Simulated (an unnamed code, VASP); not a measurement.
# The cost of calculations on Al2SbP

The system is a crystal of composition Al2SbP. A run at the HSE06 level (8 atoms, 4×4×4 k mesh) needed 88 s in the unnamed code, on 4 threads of an AMD EPYC 9R45 (Zen 5).

Cell: 8 atoms, space group I-42d, edges of 7.102 Å, angles of 131.5°, 131.5° and 70.9°, 24.56 Å³ per atom. Single points with forces, stress and bands on a path, run with the unnamed code. Settings: no spin polarisation. Each run used 4 threads of an AMD EPYC 9R45 (Zen 5).
- PBE (plane waves to 420 eV with PAW; 6×6×6 mesh): 4.0 s; gap 1.23 eV, pressure 1.2 GPa, largest force 0.056 eV/Å
- r²SCAN (plane waves to 500 eV with PAW; 6×6×6 mesh): 5.2 s; gap 1.51 eV, pressure 0.0 GPa, largest force 0.000 eV/Å
- HSE06 (plane waves to 420 eV with PAW; 4×4×4 mesh): 88 s; gap 1.81 eV, pressure −0.2 GPa, largest force 0.011 eV/Å
- PBE0 (plane waves to 420 eV with PAW; 4×4×4 mesh): 88 s; gap 2.46 eV, pressure −0.3 GPa, largest force 0.013 eV/Å

No ratio to PBE is drawn for r²SCAN, HSE06 or PBE0, since the runs differ in settings.

Starting cell: 8 atoms, space group I-42d, edges of 7.144 Å, angles of 131.5°, 131.5° and 71°, 25.02 Å³ per atom. Relaxation of cell and atoms, computed with VASP 6.6.1. Settings: plane waves to 550 eV with PAW (Al, P, Sb); a 6×6×6 k mesh; no spin polarisation; r²SCAN. Result: relaxed volume 24.56 Å³/atom, gap 1.50 eV.

The HSE06 run was launched with `dft run input.yaml --threads 4 --pin off --max-ram 6451MiB --backend cpu --events-out ev --progress --plain --runs-dir out`.

Each time is the wall time of a single run on a host shared with other jobs, which makes it rough. The unnamed code was a development build of December 2026, and later builds may differ in speed. Gaps are read on the k mesh, which can miss the band edges. Results belong to these settings; their convergence is not shown here.
